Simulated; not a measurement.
# Timings for RuAl4: PBE, PBE0 and more

RuAl4 has 5 atoms, and is taken here with a charge of +1 and with spin multiplicity 2. A run at the PBE0-D4/def2-TZVP level (188 basis functions) took 11 s, on 4 threads of an Arm Neoverse V1. Every run below took under a minute.

Neighbour distances: Ru–Al 2.28 to 2.39 Å, Al–Al 2.96 Å. Single points, computed with an electronic-structure code. Settings: def2-TZVP (188 functions); unrestricted; no search from other starts; core potential. Hardware for each run: 4 threads of an Arm Neoverse V1.
- PBE-D4 (started from an earlier run): 4.7 s; energy −1063.99104 hartree
- r²SCAN-D4 (started from an earlier run): 15 s; energy −1064.39597 hartree
- PBE0-D4: 11 s; energy −1063.99730 hartree

No ratio to PBE-D4 is drawn for r²SCAN-D4 or PBE0-D4, because of different settings or a start from an earlier run.

The PBE0-D4 run was launched with `dft run in.yaml --threads 4 --pin off --events-out ev --progress --plain --max-ram 4787MiB`.

Times are wall-clock times, each measured once on a host shared with other jobs, which makes it rough. The program was a development build of December 2026, and later builds may differ in speed. Results belong to these settings; their convergence is not shown here.
